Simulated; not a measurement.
# What PBE and HSE06 cost for Al46Ge2O72

The system is a supercell of composition Al46Ge2O72. A run at the HSE06 level (120 atoms, 1×1×1 k mesh) needed 36 s, on one NVIDIA H100 GPU and 4 threads of an AMD EPYC 7R13 (Zen 3).

Cell: 120 atoms, edges of 9.548, 9.548 and 13.014 Å, angles of 90°, 90° and 120°, 8.56 Å³ per atom. Single points with forces, populations and analysis of states, computed with an electronic-structure code. Settings: no spin polarisation. Hardware for each run: one NVIDIA H100 GPU and 4 threads of an AMD EPYC 7R13 (Zen 3).

| Method | Basis | k mesh | Gap (eV) | Largest force (eV/Å) | Wall time | Notes |
| --- | --- | --- | --- | --- | --- | --- |
| PBE | PAW, 420 eV | 1×1×1 shifted | 2.43 | 0.150 | 5.1 s | symmetry off |
| r²SCAN | PAW, 500 eV | 1×1×1 shifted | 2.88 | 0.141 | 7.8 s | symmetry off |
| HSE06 | PAW, 420 eV | 1×1×1 | 3.64 | 0.220 | 36 s |  |

No ratio to PBE is drawn for r²SCAN or HSE06, since the runs differ in settings.

The HSE06 run was launched with `dft run in.yaml --threads 4 --pin off --max-ram 38950MiB --runs-dir r --events-out ev --progress --plain --backend cuda --devices 0, --max-vram 37GiB`.

Times are wall-clock times, each measured once on a shared host, where other jobs can slow it. Other jobs may have used the GPU too. The program was a development build of December 2026, and later builds may differ in speed. Gaps lie between the cell's highest filled and lowest empty level on the k mesh. The 1×1×1 mesh is coarse, and a denser one would cost more. Results belong to these settings; their convergence is not shown here.
